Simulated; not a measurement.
# Timings for C2H3Al2: HF and r²SCAN

C2H3Al2 has 7 atoms, and is taken here as neutral and with spin multiplicity 2. A run at the r²SCAN-D4/def2-SVP level (79 basis functions) needed 3.9 s, on 1 thread of an Intel Xeon Platinum 8259CL (Cascade Lake). Every run below took under ten seconds.

Neighbour distances: Al–Al 2.76 Å, Al–C 1.96 to 2.34 Å, C–C 1.26 Å, Al–H 1.55 to 1.60 Å. Single points, run with an electronic-structure code. Settings: unrestricted. Hardware for each run: 1 thread of an Intel Xeon Platinum 8259CL (Cascade Lake).
- r²SCAN-D4 (def2-SVP, 79 functions; no search from other starts): 3.9 s; energy −562.41630 hartree
- HF (STO-3G, 31 functions): 0.58 s; energy −554.38855 hartree

No cost ratio is given, since the runs differ in settings. ⟨S²⟩ of the unrestricted determinant reaches 1.11, against 0.75 for a pure spin state.

The r²SCAN-D4/def2-SVP run was launched with `dft run input.yaml --threads 1 --pin off --max-ram 2610MiB --events-out events.jsonl --progress --plain --runs-dir runs`.

Each time is the wall time of a single run on a shared host, where other jobs can slow it. The program was a development build of December 2026, and later builds may differ in speed. Unless noted, its times include a search for a lower state from other starts. The results hold for the settings shown, and need not be converged.
